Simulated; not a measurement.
What LDA and r²SCAN cost for LaSe2

The system is a crystal of composition LaSe2. A run at the r²SCAN level (3 atoms, 10×10×6 k mesh) finished in 20 s, on 2 threads of an Arm Neoverse V2.

Cell: 3 atoms, space group P-3m1, edges of 4.569, 4.569 and 5.543 Å, angles of 90°, 90° and 120°, 33.41 Å³ per atom. Single points with forces, stress and populations, run with an electronic-structure code. Settings: a 10×10×6 k mesh; no spin polarisation. Each one ran with 2 threads of an Arm Neoverse V2.

Method  Basis        Gap (eV)  Pressure (GPa)  Largest force (eV/Å)  Wall time  Notes
LDA     PAW, 420 eV  none      −3.5            0.208                 6.2 s
PBEsol  PAW, 420 eV  none      −2.2            0.131                 6.1 s
r²SCAN  PAW, 500 eV  none      −0.2            0.007                 20 s       also fields on a grid

No ratio to LDA is drawn for r²SCAN, since the runs differ in settings.

The r²SCAN run was launched with:
    dft run input.yaml --threads 2 --pin off --max-ram 2662MiB --backend cpu --events-out ev --progress --plain --runs-dir out

Times are wall-clock times, each measured once on a host shared with other jobs, which makes it rough. The program was a development build of December 2026, and later builds may differ in speed. Results belong to these settings; their convergence is not shown here.
